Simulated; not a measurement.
Timings for C2H10BGaSi: r²SCAN, CCSD(T) and more

C2H10BGaSi (SMILES B[CH2][GaH][CH2][SiH3]) has 15 atoms, and is taken here as neutral and with spin multiplicity 1. A run at the CCSD(T)/def2-SVP level (142 basis functions) needed 53 s, on 2 threads of an Intel Xeon at 2.5 GHz (Skylake/Cascade Lake). Every run below took under a minute.

Neighbour distances include: Ga–C 1.96 to 2.01 Å, Si–C 1.88 Å, B–C 1.52 Å, Ga–H 1.57 Å. Single points, run with an electronic-structure code. Each run used 2 threads of an Intel Xeon at 2.5 GHz (Skylake/Cascade Lake).

Method   Basis                       Energy (hartree)  Correlation energy (hartree)  Wall time  Notes
MP2      def2-TZVPP (323 functions)  −2319.27735       −0.82120                      28 s       17 frozen orbitals
CCSD(T)  def2-SVP (142 functions)    −2318.76893       −0.77870                      53 s       17 frozen orbitals

No ratio is drawn from the two times, since the runs differ in settings.

Another geometry was used too. Neighbour distances include: Ga–C 2.03 to 2.08 Å, Si–C 1.90 Å, B–C 1.53 Å, Ga–H 1.61 Å. Single point, computed with an electronic-structure code. Settings: def2-SVP (142 functions); no search from other starts. r²SCAN-D4 took 5.4 s on 2 threads of an Intel Xeon at 2.5 GHz (Skylake/Cascade Lake). Result: energy −2320.87462 hartree, HOMO–LUMO gap 4.35 eV.

The CCSD(T)/def2-SVP run was launched with:
    dft run input.yaml --threads 2 --pin off --max-ram 5220MiB --events-out events.jsonl --progress --plain --runs-dir runs

Each time is the wall time of a single run on a shared host, where other jobs can slow it. The times of the program are those of a development build of December 2026. Unless noted, its times include a search for a lower state from other starts. The results hold for the settings shown, and need not be converged.
